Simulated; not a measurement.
# How long does r²SCAN take for C3H5Sn?

C3H5Sn (SMILES C#C[CH2][SnH2-]) has 9 atoms, and is taken here with a charge of −1 and with spin multiplicity 1. A run at the r²SCAN-D4/def2-SVPD level (132 basis functions) took 1.6 s, on 2 threads of an Intel Xeon Platinum 8375C (Ice Lake). Every run below took under ten seconds.

Neighbour distances: Sn–C 2.33 Å, C–C 1.20 to 1.42 Å, Sn–H 1.84 Å, C–H 1.05 to 1.10 Å. Single points, run with an electronic-structure code. Each run used 2 threads of an Intel Xeon Platinum 8375C (Ice Lake).
- r²SCAN-D4 (def2-SVPD, 132 functions; no search from other starts; core potential): 1.6 s; energy −331.48982 hartree
- HF (STO-3G, 47 functions): 0.42 s; energy −6078.15960 hartree

No cost ratio is given, since the runs differ in settings.

The r²SCAN-D4/def2-SVPD run was launched with `dft run input.yaml --threads 2 --pin off --max-ram 4350MiB --events-out events.jsonl --progress --plain --runs-dir runs`.

Times are wall-clock times, each measured once on a shared host, where other jobs can slow it. The times of the program are those of a development build of December 2026. Unless noted, its times include a search for a lower state from other starts. Results belong to these settings; their convergence is not shown here.
